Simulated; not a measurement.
# The cost of calculations on CH3AlFGe

CH3AlFGe (SMILES [F][Al]1[CH2][GeH-]1) has 7 atoms, and is taken here with a charge of −1 and with spin multiplicity 1. A run at the r²SCAN-D4/def2-SVPD level (129 basis functions) needed 2.9 s, on 2 threads of an AMD EPYC 7R43 (Zen 3).

Neighbour distances include: Al–Ge 2.39 Å, Ge–C 2.21 Å, Al–F 1.73 Å, Al–C 1.98 Å. Single points, computed with an electronic-structure code. Hardware for each run: 2 threads of an AMD EPYC 7R43 (Zen 3).

| Method | Basis | Energy (hartree) | Wall time | Notes |
| --- | --- | --- | --- | --- |
| r²SCAN-D4 | def2-SVPD (129 functions) | −2458.72851 | 2.9 s | no search from other starts |
| HF | STO-3G (40 functions) | −2427.71437 | 0.34 s |  |

No cost ratio is given, since the runs differ in settings.

The r²SCAN-D4/def2-SVPD run was launched with `dft run input.yaml --threads 2 --pin off --max-ram 4350MiB --events-out events.jsonl --progress --plain --runs-dir runs`.

Each time is the wall time of a single run on a host shared with other jobs, which makes it rough. The program was a development build of December 2026, and later builds may differ in speed. Unless noted, its times include a search for a lower state from other starts. The results hold for the settings shown, and need not be converged.
